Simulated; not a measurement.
# C2H4O2S at 2 levels of theory: results, times and hardware

C2H4O2S has 9 atoms, and is taken here with a charge of −1 and with spin multiplicity 2. A run at the revPBE0/def2-TZVPD level (236 basis functions) needed 79 s, on 2 threads of an Intel Xeon Platinum 8259CL (Cascade Lake).

Neighbour distances include: C–S 1.84 Å, C–O 1.20 to 1.37 Å, C–C 1.51 Å, S–H 1.34 Å. Single point, computed with an electronic-structure code. Settings: def2-TZVPD (236 functions); unrestricted. revPBE0 took 79 s on 2 threads of an Intel Xeon Platinum 8259CL (Cascade Lake). Result: energy −627.15992 hartree.

Another geometry was used too. Neighbour distances include: C–S 1.69 Å, C–O 1.11 to 1.26 Å, C–C 1.39 Å, S–H 1.24 Å. The geometry need not be a minimum. Single point, computed with an electronic-structure code. Settings: def2-TZVPP (222 functions); unrestricted. wPBEh took 14 s on 2 threads of an Intel Xeon Platinum 8259CL (Cascade Lake). Result: energy −626.85735 hartree.

The revPBE0/def2-TZVPD run was launched with `dft run in.yaml --threads 2 --pin off --events-out ev --progress --plain --max-ram 4352MiB`.

Times are wall-clock times, each measured once on a shared host, where other jobs can slow it. The times of the program are those of a development build of December 2026. Unless noted, its times include a search for a lower state from other starts. The results hold for the settings shown, and need not be converged.
